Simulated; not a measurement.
# The cost of calculations on SiSbNH2F

SiSbNH2F (SMILES [F][SbH][NH+]=[Si]) has 6 atoms, and is taken here with a charge of +1 and with spin multiplicity 1. A run at the r²SCAN-D4/def2-SVP level (82 basis functions) needed 1.4 s, on 2 threads of an Arm Neoverse V2.

Neighbour distances include: Sb–F 1.99 Å, Sb–N 2.14 Å, Si–N 1.65 Å, Sb–H 1.69 Å. Single points, computed with an electronic-structure code. Each one ran with 2 threads of an Arm Neoverse V2.

| Method | Basis | Energy (hartree) | HOMO–LUMO gap (eV) | Wall time | Notes |
| --- | --- | --- | --- | --- | --- |
| r²SCAN-D4 | def2-SVP (82 functions) | −685.05141 | 3.39 | 1.4 s | no search from other starts; core potential |
| HF | STO-3G (48 functions) | −6689.74408 | – | 0.30 s |  |

No cost ratio is given, since the runs differ in settings.

The r²SCAN-D4/def2-SVP run was launched with `dft run input.yaml --threads 2 --pin off --max-ram 4350MiB --events-out events.jsonl --progress --plain --runs-dir runs`.

Times are wall-clock times, each measured once on a shared host, where other jobs can slow it. The times of the program are those of a development build of December 2026. Unless noted, its times include a search for a lower state from other starts. Results belong to these settings; their convergence is not shown here.
